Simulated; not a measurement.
# What PBE and RPA@PBE cost for CH5BFLiO2

CH5BFLiO2 (SMILES OBF.[Li][O]C) has 11 atoms, and is taken here as neutral and with spin multiplicity 1. A run at the RPA@PBE/aug-pcseg-1 level (173 basis functions) took 30 s, on 1 thread of an Intel Xeon at 2.5 GHz (Skylake/Cascade Lake). Every run below took under a minute.

Neighbour distances include: C–O 1.37 Å, B–F 1.33 Å, B–O 1.34 Å, Li–O 1.58 Å. No bond of normal length joins CH3LiO and BH2OF, which come within 2.07 Å. Single points, run with an electronic-structure code. Settings: aug-pcseg-1 (173 functions). Hardware for each run: 1 thread of an Intel Xeon at 2.5 GHz (Skylake/Cascade Lake).

| Method | Energy (hartree) | Correlation energy (hartree) | Wall time | Notes |
| --- | --- | --- | --- | --- |
| BLYP | −323.77577 | – | 12 s |  |
| PBE | −323.46342 | – | 14 s |  |
| HF | −322.11009 | – | 4.2 s |  |
| B3LYP-D3(BJ) | −323.86971 | – | 15 s |  |
| r²SCANh-D3(BJ)-ATM | −323.64828 | – | 18 s |  |
| ωB97X-V | −323.72613 | – | 47 s |  |
| RPA@PBE | −323.37089 | −1.31224 | 30 s | 5 frozen orbitals |

At the same numerical settings on the same kind of machine, B3LYP-D3(BJ) took about 1.1 times as long as PBE, and RPA@PBE about 2.2 times.

The RPA@PBE run was launched with `dft run job.yaml --threads 1 --pin off --max-ram 2610MiB --events-out events.jsonl --progress --plain --runs-dir runs`.

Times are wall-clock times, each measured once on a shared host, where other jobs can slow it. The program was a development build of December 2026, and later builds may differ in speed. Unless noted, its times include a search for a lower state from other starts. Results belong to these settings; their convergence is not shown here.
